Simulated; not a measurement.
# The cost of calculations on C3H6N

C3H6N has 10 atoms, and is taken here with a charge of +1 and with spin multiplicity 1. A run at the CCSD(T)/def2-TZVPP level (208 basis functions) took 98 s, on 2 threads of an Arm Neoverse V1. Every run below took under five minutes.

Neighbour distances: C–N 1.24 Å, C–C 1.38 to 1.82 Å, N–H 1.02 Å, C–H 1.08 to 1.09 Å. Single points, run with an electronic-structure code. Settings: def2-TZVPP (208 functions). Each one ran with 2 threads of an Arm Neoverse V1.
- PBE-D4: 2.4 s; energy −172.15063 hartree
- r²SCAN-D4: 4.9 s; energy −172.26642 hartree
- B3LYP-D4: 2.9 s; energy −172.38306 hartree
- PBE0-D4: 3.4 s; energy −172.16202 hartree, HOMO–LUMO gap 5.28 eV
- ωB97M-V: 11 s; energy −172.28746 hartree
- CCSD(T) (4 frozen orbitals): 98 s; energy −172.00207 hartree, correlation energy −0.74403 hartree

At the same numerical settings on the same kind of machine, r²SCAN-D4 took about 2.0 times as long as PBE-D4, ωB97M-V about 4.4 times and CCSD(T) about 40 times.

The CCSD(T) run was launched with `dft run in.yaml --threads 2 --pin off --events-out ev --progress --plain --max-ram 4352MiB`.

Times are wall-clock times, each measured once on a host shared with other jobs, which makes it rough. The times of the program are those of a development build of December 2026. Unless noted, its times include a search for a lower state from other starts. The results hold for the settings shown, and need not be converged.
